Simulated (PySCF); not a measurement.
# What B97-D and BHandHLYP cost for C7H8N2

C7H8N2 (SMILES CCC#CC(C#N)=NC) has 17 atoms, and is taken here as neutral and with spin multiplicity 1. An NMR calculation at the BHandHLYP/6-31G-J level (140 basis functions) needed 17 s in PySCF, on 1 thread of an Arm Neoverse V1. Every run below took under a minute.

Neighbour distances: C–N 1.15 to 1.42 Å, C–C 1.20 to 1.53 Å, C–H 1.09 to 1.10 Å. NMR calculations, computed with PySCF 2.14.0 (with in-house routines). Settings: density fitting. Each run used 1 thread of an Arm Neoverse V1.

| Method | Basis | Mean C shielding (ppm) | Mean H shielding (ppm) | HOMO–LUMO gap (eV) | Wall time | Notes |
| --- | --- | --- | --- | --- | --- | --- |
| B97-D | 6-31G* (142 functions) | 127.1 | 29.77 | 3.54 | 15 s | continuum solvent, methanol |
| BHandHLYP | 6-31G-J (140 functions) | 121.1 | 30.44 | 7.69 | 17 s |  |
| X3LYP | MINI (53 functions) | 168.1 | 27.76 | 5.31 | 5.3 s |  |

No ratio to B97-D/6-31G* is drawn for BHandHLYP/6-31G-J or X3LYP/MINI, since the runs differ in settings.

Times are wall-clock times, each measured once on a shared host, where other jobs can slow it. The results hold for the settings shown, and need not be converged.
